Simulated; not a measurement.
# C2O2: results and run times by method

C2O2 (SMILES O=C=C=O) has 4 atoms, and is taken here as neutral and with spin multiplicity 3, which need not be its ground state. A run at the CCSD(T)/def2-TZVPP level (124 basis functions) needed 11 s, on 2 threads of an Arm Neoverse V2.

Neighbour distances: C–O 1.19 Å, C–C 1.28 Å. Single points, run with an electronic-structure code. Settings: unrestricted. Hardware for each run: 2 threads of an Arm Neoverse V2.
- PBE0 (def2-TZVPD, 154 functions; also forces): 3.3 s; energy −226.41295 hartree
- CCSD(T) (def2-TZVPP, 124 functions; 4 frozen orbitals): 11 s; energy −226.22475 hartree, correlation energy −0.75458 hartree

No cost ratio is given, since the runs differ in settings.

Another geometry was used too. Neighbour distances: C–O 1.18 Å, C–C 1.28 Å. Single point, computed with an electronic-structure code. Settings: def2-SVP (56 functions); unrestricted; no search from other starts. r²SCAN-D4 took 1.0 s on 2 threads of an Arm Neoverse V2. Result: energy −226.28293 hartree.

The CCSD(T)/def2-TZVPP run was launched with `dft run input.yaml --threads 2 --pin off --max-ram 4350MiB --events-out events.jsonl --progress --plain --runs-dir runs`.

Each time is the wall time of a single run on a shared host, where other jobs can slow it. The program was a development build of December 2026, and later builds may differ in speed. Unless noted, its times include a search for a lower state from other starts. The results hold for the settings shown, and need not be converged.
